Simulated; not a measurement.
# What PBEsol and HSE06 cost for NiZn31S32

The system is a supercell of composition NiZn31S32 with a charge of −1 per cell. A run at the HSE06 level (64 atoms, 1×1×1 shifted k mesh) took 75 s, on one NVIDIA GB200 GPU and 8 threads of an Arm Neoverse V2. Every run below took under five minutes.

Cell: 64 atoms, edges of 10.713 Å, angles of 90°, 19.21 Å³ per atom. Single point with forces, populations and analysis of states, computed with an electronic-structure code. Settings: plane waves to 420 eV with PAW; a 1×1×1 shifted k mesh; spin-polarised; symmetry off. HSE06 took 75 s on one NVIDIA GB200 GPU and 8 threads of an Arm Neoverse V2. Result: largest force 0.586 eV/Å.

At one k point in this cell, the results of HSE06 may be off. The forces show that the atoms are well away from equilibrium.

Starting cell: 64 atoms, edges of 10.713 Å, angles of 90°, 19.21 Å³ per atom. Its atoms' positions may differ from those above. Relaxation of the atoms, run with an electronic-structure code. Further output: populations. Settings: plane waves to 420 eV with PAW; a 1×1×1 shifted k mesh; spin-polarised; symmetry off. PBEsol took 13 s on one NVIDIA GB200 GPU and 8 threads of an Arm Neoverse V2. Result: no gap, net moment 1.00 μB.

The HSE06 run was launched with `dft run in.yaml --threads 8 --pin off --max-ram 118750MiB --runs-dir r --events-out ev --progress --plain --backend cuda --devices 0, --max-vram 170GiB`.

Each time is the wall time of a single run on a shared host, where other jobs can slow it. Other jobs may have used the GPU too. The times of the program are those of a development build of December 2026. With spin, its times can include a search for a lower state. The 1×1×1 mesh is coarse, and a denser one would cost more. Results belong to these settings; their convergence is not shown here.
